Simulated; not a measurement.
# What PBE and HSE06 cost for KH

The system is a sheet of composition KH. A run at the HSE06 level (2 atoms, 6×6×1 k mesh) took 3.3 min, on 1 thread of an Arm Neoverse V2.

Cell: 2 atoms, edges of 4.459, 4.459 and 24.878 Å, angles of 90°, 90° and 120°. Single points with forces, stress, bands on a path, DOS and populations, run with an electronic-structure code. Settings: a 6×6×1 k mesh; no spin polarisation. Each run used 1 thread of an Arm Neoverse V2.

| Method | Basis | Gap (eV) | Wall time | Notes |
| --- | --- | --- | --- | --- |
| PBE | PAW, 420 eV | 2.99 | 28 s | also Bader charges and fields on a grid |
| r²SCAN | PAW, 500 eV | 3.56 | 52 s | also Bader charges |
| HSE06 | PAW, 420 eV | 3.78 | 3.3 min | also fields on a grid |

No ratio to PBE is drawn for r²SCAN or HSE06, since the runs differ in settings. From PBE to HSE06 the gap goes from 2.99 to 3.78 eV.

The HSE06 run was launched with `dft run input.yaml --threads 1 --pin off --max-ram 2048MiB --backend cpu --events-out ev --progress --plain --runs-dir out`.

Times are wall-clock times, each measured once on a shared host, where other jobs can slow it. The program was a development build of December 2026, and later builds may differ in speed. Gaps are read on the k mesh, which can miss the band edges. Results belong to these settings; their convergence is not shown here.
